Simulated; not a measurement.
The cost of calculations on Nb3N3

Nb3N3 has 6 atoms, and is taken here as neutral and with spin multiplicity 1. A run at the CCSD(T)/def2-SVP level (135 basis functions) finished in 93 s, on 4 threads of an Arm Neoverse V2, building on an earlier run. Every run below took under five minutes.

Neighbour distances: Nb–Nb 2.45 to 2.80 Å, Nb–N 1.89 to 2.13 Å, N–N 1.29 Å. Single points, computed with an electronic-structure code. Settings: no search from other starts; core potential; started from an earlier run. Each one ran with 4 threads of an Arm Neoverse V2.

Method     Basis                      Energy (hartree)  Correlation energy (hartree)  HOMO–LUMO gap (eV)  Dipole (D)  Wall time  Notes
LDA        def2-TZVP (213 functions)  −333.66003        –                             0.88                –           1.9 s
PBE-D4     def2-TZVP (213 functions)  −335.15933        –                             0.91                4.35        3.8 s      also forces
r²SCAN-D4  def2-TZVP (213 functions)  −335.22557        –                             1.06                –           7.0 s
PBE0-D4    def2-TZVP (213 functions)  −334.97842        –                             2.36                –           6.0 s
ωB97M-V    def2-TZVP (213 functions)  −334.83054        –                             5.55                –           26 s
CCSD(T)    def2-SVP (135 functions)   −333.65122        −1.63407                      –                   –           93 s       3 frozen orbitals

No ratio to PBE-D4/def2-TZVP is drawn for the higher levels, since the runs differ in settings. The T1 diagnostic reaches 0.066, so coupled cluster is less dependable here than usual.

The CCSD(T)/def2-SVP run was launched with:
    dft run in.yaml --threads 4 --pin off --events-out ev --progress --plain --max-ram 4787MiB

Times are wall-clock times, each measured once on a shared host, where other jobs can slow it. The program was a development build of December 2026, and later builds may differ in speed. The results hold for the settings shown, and need not be converged.
